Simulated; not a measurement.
# What PBE and HSE06 cost for NaTlTe2

The system is a crystal of composition NaTlTe2. A run at the HSE06 level (4 atoms, 4×4×4 k mesh) needed 2.5 min, on 4 threads of an Arm Neoverse V1. Every run below took under five minutes.

Cell: 4 atoms, space group R3m, edges of 8.642 Å, angles of 32.1°, 40.53 Å³ per atom. Single points with forces and stress, run with an electronic-structure code. Settings: no spin polarisation.
- PBE (plane waves to 420 eV with PAW; 6×6×6 mesh; also bands on a path and fields on a grid): 6.5 s on 4 threads of an Arm Neoverse V1; no gap, pressure 0.8 GPa, largest force 0.180 eV/Å
- r²SCAN (plane waves to 500 eV with PAW; 4×4×4 mesh): 8.0 s on 4 threads of an Arm Neoverse N1; no gap, pressure 0.1 GPa, largest force 0.147 eV/Å
- HSE06 (plane waves to 420 eV with PAW; 4×4×4 mesh; also bands on a path): 2.5 min on 4 threads of an Arm Neoverse V1; no gap, pressure −0.1 GPa, largest force 0.107 eV/Å

No ratio to PBE is drawn for r²SCAN or HSE06, since the runs differ in hardware or settings.

Starting cell: 4 atoms, space group R3m, edges of 8.641 Å, angles of 31.8°, 39.72 Å³ per atom. Relaxation of cell and atoms, run with an electronic-structure code. Settings: plane waves to 500 eV with PAW; a 6×6×6 k mesh; no spin polarisation. r²SCAN+rVV10 took 2.9 min on 2 threads of an Intel Xeon at 2.7 GHz. Result: relaxed volume 39.50 Å³/atom, no gap.

The HSE06 run was launched with `dft run input.yaml --threads 4 --pin off --max-ram 4608MiB --backend cpu --events-out ev --progress --plain --runs-dir out`.

Each time is the wall time of a single run on a host shared with other jobs, which makes it rough. The program was a development build of December 2026, and later builds may differ in speed. The results hold for the settings shown, and need not be converged.
